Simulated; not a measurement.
# CHOS at 2 levels of theory: results, times and hardware

CHOS (SMILES O=[C-][S-].[H+]) has 4 atoms, and is taken here with a charge of −1 and with spin multiplicity 1. A run at the r²SCAN-D4/def2-SVPD level (78 basis functions) finished in 0.97 s, on 2 threads of an Arm Neoverse V1. Every run below took under ten seconds.

Neighbour distances: C–S 1.59 Å, C–O 1.19 Å. No bond of normal length joins COS and H, which come within 1.98 Å. Single points, computed with an electronic-structure code. Each run used 2 threads of an Arm Neoverse V1.

| Method | Basis | Energy (hartree) | Wall time | Notes |
| --- | --- | --- | --- | --- |
| r²SCAN-D4 | def2-SVPD (78 functions) | −511.80481 | 0.97 s | no search from other starts |
| HF | STO-3G (20 functions) | −504.62403 | 0.06 s |  |

No cost ratio is given, since the runs differ in settings.

The r²SCAN-D4/def2-SVPD run was launched with `dft run input.yaml --threads 2 --pin off --max-ram 4350MiB --events-out events.jsonl --progress --plain --runs-dir runs`.

Each time is the wall time of a single run on a shared host, where other jobs can slow it. The times of the program are those of a development build of December 2026. Unless noted, its times include a search for a lower state from other starts. The results hold for the settings shown, and need not be converged.
